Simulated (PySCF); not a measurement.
Timings for SiPNH7: OPBE and PBE0

SiPNH7 (SMILES N[SiH2][PH3+]) has 10 atoms, and is taken here with a charge of +1 and with spin multiplicity 1. An NMR calculation at the PBE0/pcSseg-1 level (100 basis functions) took 5.7 s in PySCF, on 1 thread of an Arm Neoverse V1. Every run below took under a minute.

Neighbour distances include: Si–P 2.44 Å, Si–N 1.69 Å, P–H 1.38 Å, Si–H 1.45 Å. NMR calculations with field gradients, run with PySCF 2.14.0 (with in-house routines). Settings: density fitting. Each run used 1 thread of an Arm Neoverse V1.

Method  Basis                         Mean H shielding (ppm)  HOMO–LUMO gap (eV)  Wall time
OPBE    aug-pcSseg-1 (155 functions)  27.30                   5.18                15 s
PBE0    pcSseg-1 (100 functions)      27.52                   7.43                5.7 s

No cost ratio is given, since the runs differ in settings.

Times are wall-clock times, each measured once on a host shared with other jobs, which makes it rough. Results belong to these settings; their convergence is not shown here.
